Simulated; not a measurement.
# Sn5Si at 2 levels of theory: results, times and hardware

The system is a crystal of composition Sn5Si. A run at the r²SCAN level (6 atoms, 6×6×6 k mesh) finished in 6.7 s, on 1 thread of an AMD EPYC 9R45 (Zen 5).

Cell: 6 atoms, space group P6/mmm, edges of 5.499, 5.499 and 6.053 Å, angles of 90°, 90° and 120°, 26.42 Å³ per atom. Single points with forces and stress, run with an electronic-structure code. Settings: a 6×6×6 k mesh; no spin polarisation. Each one ran with 1 thread of an AMD EPYC 9R45 (Zen 5).

| Method | Basis | Gap (eV) | Pressure (GPa) | Wall time | Notes |
| --- | --- | --- | --- | --- | --- |
| PBE | PAW, 420 eV | none | 0.0 | 32 s | also bands on a path, DOS, Bader charges, populations and fields on a grid |
| r²SCAN | PAW, 500 eV | none | −1.5 | 6.7 s |  |

No cost ratio is given, since the runs differ in settings.

The r²SCAN run was launched with `dft run input.yaml --threads 1 --pin off --max-ram 2560MiB --backend cpu --events-out ev --progress --plain --runs-dir out`.

Each time is the wall time of a single run on a host shared with other jobs, which makes it rough. The times of the program are those of a development build of December 2026. Results belong to these settings; their convergence is not shown here.
